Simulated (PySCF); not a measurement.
# C3H12NOPSi2: results and run times by method

C3H12NOPSi2 (SMILES C=CP(C)(=O)N([SiH3])[SiH3]) has 20 atoms, and is taken here as neutral and with spin multiplicity 1. An NMR calculation at the PBE0/pcSseg-1 level (217 basis functions) needed 61 s in PySCF, on 1 thread of an Arm Neoverse V1.

Neighbour distances include: P–O 1.50 Å, P–N 1.69 Å, C–P 1.80 to 1.81 Å, Si–N 1.75 to 1.78 Å. NMR calculations, computed with PySCF 2.14.0 (with in-house routines). Settings: pcSseg-1 (217 functions); density fitting. Each run used 1 thread of an Arm Neoverse V1.

| Method | Mean C shielding (ppm) | Mean H shielding (ppm) | HOMO–LUMO gap (eV) | Wall time | Notes |
| --- | --- | --- | --- | --- | --- |
| KT2 | 89.9 | 26.89 | 4.61 | 70 s |  |
| PBE0 | 83.7 | 26.98 | 6.85 | 61 s | also field gradients and fields on a grid |

No cost ratio is given, since the runs differ in settings.

Each time is the wall time of a single run on a shared host, where other jobs can slow it. Results belong to these settings; their convergence is not shown here.
